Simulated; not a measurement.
# Timings for Mg3Cd13Te16: PBEsol and HSE06

The system is a periodic cell of composition Mg3Cd13Te16. A run at the HSE06 level (128 atoms, 1×1×1 k mesh) finished in 6.1 min, on one NVIDIA GB200 GPU and 8 threads of an Arm Neoverse V2. Every run below took under ten minutes.

Cell: 128 atoms, space group P1, edges of 18.328 Å, angles of 60°, 34.01 Å³ per atom. Single point with forces, populations and analysis of states, run with an electronic-structure code. Settings: plane waves to 420 eV with PAW; a 1×1×1 k mesh; no spin polarisation. HSE06 took 6.1 min on one NVIDIA GB200 GPU and 8 threads of an Arm Neoverse V2. Result: gap 1.92 eV, largest force 0.148 eV/Å.

Starting cell: 128 atoms, space group P1, edges of 18.327 Å, angles of 60°, 34.01 Å³ per atom. Relaxation of the atoms and part of the cell, computed with an electronic-structure code. Further output: populations. Settings: plane waves to 420 eV with PAW; a 1×1×1 shifted k mesh; no spin polarisation. PBEsol took 10 s on one NVIDIA GB200 GPU and 8 threads of an Arm Neoverse V2. Result: relaxed volume 34.01 Å³/atom, gap 1.83 eV.

The HSE06 run was launched with `dft run in.yaml --threads 8 --pin off --max-ram 118750MiB --runs-dir r --events-out ev --progress --plain --backend cuda --devices 0, --max-vram 170GiB`.

Times are wall-clock times, each measured once on a host shared with other jobs, which makes it rough. Other jobs may have used the GPU too. The program was a development build of December 2026, and later builds may differ in speed. Gaps are read on the k mesh, which can miss the band edges. The results hold for the settings shown, and need not be converged.
